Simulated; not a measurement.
# GaNO2 at 2 levels of theory: results, times and hardware

GaNO2 has 4 atoms, and is taken here as neutral and with spin multiplicity 1. A run at the r²SCAN-D4/def2-SVP level (74 basis functions) finished in 1.5 s, on 1 thread of an Arm Neoverse V2. Every run below took under ten seconds.

Neighbour distances: Ga–O 1.74 Å, N–O 1.13 Å. No bond of normal length joins GaO and NO, which come within 1.67 Å. Single points, computed with an electronic-structure code. Hardware for each run: 1 thread of an Arm Neoverse V2.
- r²SCAN-D4 (def2-SVP, 74 functions; no search from other starts): 1.5 s; energy −2129.39865 hartree
- HF (STO-3G, 33 functions): 1.2 s; energy −2102.06952 hartree

No ratio is drawn from the two times, since the runs differ in settings.

The r²SCAN-D4/def2-SVP run was launched with `dft run input.yaml --threads 1 --pin off --max-ram 2610MiB --events-out events.jsonl --progress --plain --runs-dir runs`.

Each time is the wall time of a single run on a shared host, where other jobs can slow it. The program was a development build of December 2026, and later builds may differ in speed. Unless noted, its times include a search for a lower state from other starts. The results hold for the settings shown, and need not be converged.
